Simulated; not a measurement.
# How long does r²SCAN take for SrMgCl4?

The system is a crystal of composition SrMgCl4. A run at the r²SCAN level (6 atoms, 6×6×4 k mesh) needed 16 s, on 4 threads of an Intel Xeon Platinum 8488C (Sapphire Rapids), building on an earlier run. Every run below took under a minute.

Cell: 6 atoms, space group P2, edges of 5.084, 5.063 and 6.848 Å, angles of 90°, 106° and 90°, 28.23 Å³ per atom. Single points, run with an electronic-structure code. Settings: no spin polarisation. Each one ran with 4 threads of an Intel Xeon Platinum 8488C (Sapphire Rapids).

| Method | Basis | k mesh | Gap (eV) | Pressure (GPa) | Largest force (eV/Å) | Wall time | Notes |
| --- | --- | --- | --- | --- | --- | --- | --- |
| PBE | PAW, 420 eV | 4×4×4 | 4.77 | 0.0 | 0.008 | 3.5 s | also forces and stress |
| r²SCAN | PAW, 500 eV | 6×6×4 | 5.44 | – | – | 16 s | started from an earlier run; also analysis of states |

No cost ratio is given, since the runs differ in settings.

The r²SCAN run was launched with `dft run input.yaml --threads 4 --pin off --max-ram 8192MiB --backend cpu --events-out ev --progress --plain --runs-dir out`.

Each time is the wall time of a single run on a shared host, where other jobs can slow it. The times of the program are those of a development build of December 2026. Gaps are read on the k mesh, which can miss the band edges. Results belong to these settings; their convergence is not shown here.
